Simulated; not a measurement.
# SnSiH2OCl at 2 levels of theory: results, times and hardware

SnSiH2OCl (SMILES O[Si]=[SnH][Cl]) has 6 atoms, and is taken here as neutral and with spin multiplicity 2. A run at the r²SCAN-D4/def2-SVP level (86 basis functions) finished in 3.6 s, on 2 threads of an Intel Xeon Platinum 8259CL (Cascade Lake). Every run below took under ten seconds.

Neighbour distances include: Sn–Cl 2.45 Å, Sn–Si 2.70 Å, Si–O 1.61 Å, Sn–H 2.05 Å. Single points, computed with an electronic-structure code. Settings: unrestricted. Each one ran with 2 threads of an Intel Xeon Platinum 8259CL (Cascade Lake).
- r²SCAN-D4 (def2-SVP, 86 functions; no search from other starts; core potential): 3.6 s; energy −1040.10121 hartree
- HF (STO-3G, 52 functions): 5.7 s; energy −6778.41313 hartree

No cost ratio is given, since the runs differ in settings. ⟨S²⟩ of the unrestricted determinant reaches 1.15, against 0.75 for a pure spin state.

The r²SCAN-D4/def2-SVP run was launched with `dft run input.yaml --threads 2 --pin off --max-ram 4350MiB --events-out events.jsonl --progress --plain --runs-dir runs`.

Each time is the wall time of a single run on a shared host, where other jobs can slow it. The times of the program are those of a development build of December 2026. Unless noted, its times include a search for a lower state from other starts. Results belong to these settings; their convergence is not shown here.
